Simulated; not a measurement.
# What PBE and RPA@PBE cost for SOF2

SOF2 has 4 atoms, and is taken here with a charge of −1 and with spin multiplicity 2. A run at the RPA@PBE/def2-TZVPP level (135 basis functions) needed 5.1 s, on 1 thread of an Arm Neoverse V2.

Neighbour distances: S–F 1.72 Å, S–O 1.51 Å. No bond of normal length joins SOF and F, which come within 2.08 Å. Single points, run with an electronic-structure code. Settings: def2-TZVPP (135 functions); unrestricted. Hardware for each run: 1 thread of an Arm Neoverse V2.

| Method | Energy (hartree) | Correlation energy (hartree) | Wall time | Notes |
| --- | --- | --- | --- | --- |
| PBE | −672.82545 | – | 2.7 s |  |
| SVWN5 | −670.11285 | – | 1.5 s |  |
| r²SCAN | −673.10153 | – | 6.0 s |  |
| HF | −671.34274 | – | 2.2 s |  |
| B3LYP | −673.25789 | – | 3.6 s |  |
| PBE0-D4 | −672.83013 | – | 3.6 s |  |
| ωB97M-V | −673.14707 | – | 11 s |  |
| B2PLYP | −672.95990 | – | 6.3 s | 8 frozen orbitals |
| MP2 | −672.28547 | −0.94273 | 3.9 s | 8 frozen orbitals |
| RPA@PBE | −672.69751 | −1.42811 | 5.1 s | 8 frozen orbitals |

No ratio to PBE is drawn for the higher levels, because of searches for a lower state.

The RPA@PBE run was launched with `dft run in.yaml --threads 1 --pin off --max-ram 3480MiB --events-out events.jsonl --progress --plain --runs-dir runs`.

Times are wall-clock times, each measured once on a host shared with other jobs, which makes it rough. The program was a development build of December 2026, and later builds may differ in speed. Unless noted, its times include a search for a lower state from other starts. Results belong to these settings; their convergence is not shown here.
